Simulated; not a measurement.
# The cost of calculations on Cu5H5

Cu5H5 has 10 atoms, and is taken here as neutral and with spin multiplicity 5, which need not be its ground state. A run at the MP2/def2-TZVP level (255 basis functions) needed 49 s, on 4 threads of an Arm Neoverse V2, building on an earlier run. Every run below took under a minute.

Neighbour distances: Cu–Cu 2.36 to 2.54 Å, Cu–H 1.65 to 1.75 Å. Single points, computed with an electronic-structure code. Settings: unrestricted; no search from other starts. Hardware for each run: 4 threads of an Arm Neoverse V2.
- PBE-D4 (def2-TZVP, 255 functions; started from an earlier run): 14 s; energy −8204.39818 hartree
- r²SCAN-D4 (def2-TZVP, 255 functions; started from an earlier run): 35 s; energy −8205.55100 hartree
- HF (def2-TZVP, 255 functions; started from an earlier run): 44 s; energy −8197.43098 hartree
- B3LYP-D4 (6-31G, 145 functions): 24 s; energy −8204.29217 hartree
- PBE0-D4 (def2-TZVP, 255 functions; started from an earlier run): 33 s; energy −8204.32778 hartree
- MP2 (def2-TZVP, 255 functions; 45 frozen orbitals; started from an earlier run): 49 s; energy −8199.55079 hartree, correlation energy −2.11981 hartree

No ratio to PBE-D4/def2-TZVP is drawn for the higher levels, because of different settings or a start from an earlier run.

The MP2/def2-TZVP run was launched with `dft run in.yaml --threads 4 --pin off --events-out ev --progress --plain --max-ram 4787MiB`.

Each time is the wall time of a single run on a shared host, where other jobs can slow it. The times of the program are those of a development build of December 2026. The results hold for the settings shown, and need not be converged.
